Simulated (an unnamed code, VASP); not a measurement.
Ge4Si12 at 2 levels of theory: results, times and hardware

The system is an interface cell of composition Ge4Si12. A run at the HSE06+SOC level (16 atoms, 4×3×1 k mesh) took 18 s in the unnamed code, on one NVIDIA GB200 GPU and 8 threads of an Arm Neoverse V2.

Cell: 16 atoms, edges of 4.013, 5.676 and 15.304 Å, angles of 90°. Single point with forces, populations and analysis of states, run with the unnamed code. Settings: plane waves to 420 eV with PAW; a 4×3×1 k mesh; noncollinear spin. HSE06+SOC took 18 s on one NVIDIA GB200 GPU and 8 threads of an Arm Neoverse V2. Result: gap 0.77 eV, largest force 0.050 eV/Å.

The cell is the same as above. Single point with forces and stress, computed with VASP 6.6.1. Settings: plane waves to 410 eV with PAW (Ge_d, Si); a 6×4×2 k mesh; no spin polarisation; PBEsol with 1 MPI rank on an Intel Xeon 6975P-C (Granite Rapids). Result: gap 0.12 eV, largest force 0.019 eV/Å.

The HSE06+SOC run was launched with:
    dft run in.yaml --threads 8 --pin off --max-ram 118750MiB --runs-dir r --events-out ev --progress --plain --backend cuda --devices 0, --max-vram 170GiB

Each time is the wall time of a single run on a shared host, where other jobs can slow it. Other jobs may have used the GPU too. The unnamed code was a development build of December 2026, and later builds may differ in speed. With spin, its times can include a search for a lower state. Gaps lie between the cell's highest filled and lowest empty level on the k mesh. The results hold for the settings shown, and need not be converged.
